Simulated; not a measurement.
# Be8O7: results and run times by method

Be8O7 has 15 atoms, and is taken here as neutral and with spin multiplicity 1. A run at the CCSD(T)/def2-SVP level (170 basis functions) finished in 4.3 min, on 4 threads of an Arm Neoverse V1, building on an earlier run. Every run below took under five minutes.

Neighbour distances: Be–O 1.43 to 1.63 Å, Be–Be 2.14 to 2.26 Å. Single points, computed with an electronic-structure code. Settings: no search from other starts. Each one ran with 4 threads of an Arm Neoverse V1.

| Method | Basis | Energy (hartree) | Correlation energy (hartree) | HOMO–LUMO gap (eV) | Dipole (D) | Wall time | Notes |
| --- | --- | --- | --- | --- | --- | --- | --- |
| PBE-D4 | def2-TZVP (369 functions) | −644.91059 | – | 3.81 | – | 8.5 s | started from an earlier run |
| r²SCAN-D4 | def2-TZVP (369 functions) | −645.38484 | – | 4.30 | 0.63 | 18 s | started from an earlier run; also forces |
| HF | STO-3G (75 functions) | −633.56953 | – | 12.08 | – | 1.1 s |  |
| PBE0-D4 | def2-TZVP (369 functions) | −644.93427 | – | 5.58 | – | 15 s | started from an earlier run |
| r²SCAN0-D4 | def2-TZVP (369 functions) | −645.29578 | – | 5.89 | – | 21 s | started from an earlier run |
| B2PLYP | def2-TZVP (369 functions) | −645.30527 | – | – | – | 31 s | 7 frozen orbitals; started from an earlier run |
| MP2 | def2-TZVP (369 functions) | −644.47633 | −2.19804 | – | – | 22 s | 7 frozen orbitals; started from an earlier run |
| RPA@PBE | def2-TZVP (369 functions) | −645.55598 | −3.41494 | – | – | 32 s | 7 frozen orbitals; started from an earlier run |
| CCSD(T) | def2-SVP (170 functions) | −643.02922 | −1.57873 | – | – | 4.3 min | 7 frozen orbitals; started from an earlier run |

No ratio to PBE-D4/def2-TZVP is drawn for the higher levels, because of different settings or a start from an earlier run.

The CCSD(T)/def2-SVP run was launched with `dft run in.yaml --threads 4 --pin off --events-out ev --progress --plain --max-ram 6963MiB`.

Each time is the wall time of a single run on a shared host, where other jobs can slow it. The times of the program are those of a development build of December 2026. Results belong to these settings; their convergence is not shown here.
